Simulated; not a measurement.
What PBE and HSE06 cost for LaZr31O63

The system is a supercell of composition LaZr31O63. A run at the HSE06 level (95 atoms, 1×1×1 k mesh) needed 13 min, on 8 threads of an Intel Xeon at 2.5 GHz (Skylake/Cascade Lake), building on an earlier run.

Cell: 95 atoms, edges of 10.241, 10.241 and 10.568 Å, angles of 90°, 11.67 Å³ per atom. Single points with forces, computed with an electronic-structure code. Settings: spin-polarised; total moment held. Hardware for each run: 8 threads of an Intel Xeon at 2.5 GHz (Skylake/Cascade Lake).

Method  Basis                         k mesh         Gap (eV)  Largest force (eV/Å)  Net moment (μB)  Wall time  Notes
PBE     PAW (an earlier set), 420 eV  2×2×2 shifted  0.92      0.074                 1.00             5.1 min    started from an earlier run; also populations, field gradients and analysis of states
r²SCAN  PAW (an earlier set), 500 eV  1×1×1          1.24      0.133                 1.00             93 s
HSE06   PAW (an earlier set), 420 eV  1×1×1          1.80      0.175                 1.00             13 min     started from an earlier run; also populations, field gradients and analysis of states

No ratio to PBE is drawn for r²SCAN or HSE06, since the runs differ in settings.

The HSE06 run was launched with:
    dft run input.yaml --threads 8 --pin off --max-ram 19783MiB --backend cpu --events-out ev --progress --plain --runs-dir out

Each time is the wall time of a single run on a shared host, where other jobs can slow it. The program was a development build of December 2026, and later builds may differ in speed. With spin, its times can include a search for a lower state. Gaps lie between the cell's highest filled and lowest empty level on the k mesh. Results belong to these settings; their convergence is not shown here.
